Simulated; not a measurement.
# Li2ZnGe at 2 levels of theory: results, times and hardware

The system is a crystal of composition Li2ZnGe. A relaxation of cell and atoms at the r²SCAN level (16 atoms, 12×12×2 k mesh) took 6.8 min, on 1 thread of an Arm Neoverse V2. Every run below took under ten minutes.

Starting cell: 16 atoms, space group P-3m1, edges of 4.223, 4.223 and 16.445 Å, angles of 90°, 90° and 120°, 15.87 Å³ per atom. Relaxations of cell and atoms, computed with an electronic-structure code. Settings: no spin polarisation.

| Method | Basis | k mesh | Relaxed volume (Å³/atom) | Gap (eV) | Wall time | Hardware |
| --- | --- | --- | --- | --- | --- | --- |
| PBE | PAW, 420 eV | 9×9×2 | 16.54 | none | 3.5 min | 1 thread, Arm Neoverse V1 |
| r²SCAN | PAW, 500 eV | 12×12×2 | 16.19 | none | 6.8 min | 1 thread, Arm Neoverse V2 |

No ratio is drawn from the two times, since the runs differ in hardware and settings.

The r²SCAN run was launched with `dft run input.yaml --threads 1 --pin off --max-ram 2560MiB --backend cpu --events-out ev --progress --plain --runs-dir out`.

Times are wall-clock times, each measured once on a host shared with other jobs, which makes it rough. The program was a development build of December 2026, and later builds may differ in speed. The results hold for the settings shown, and need not be converged.
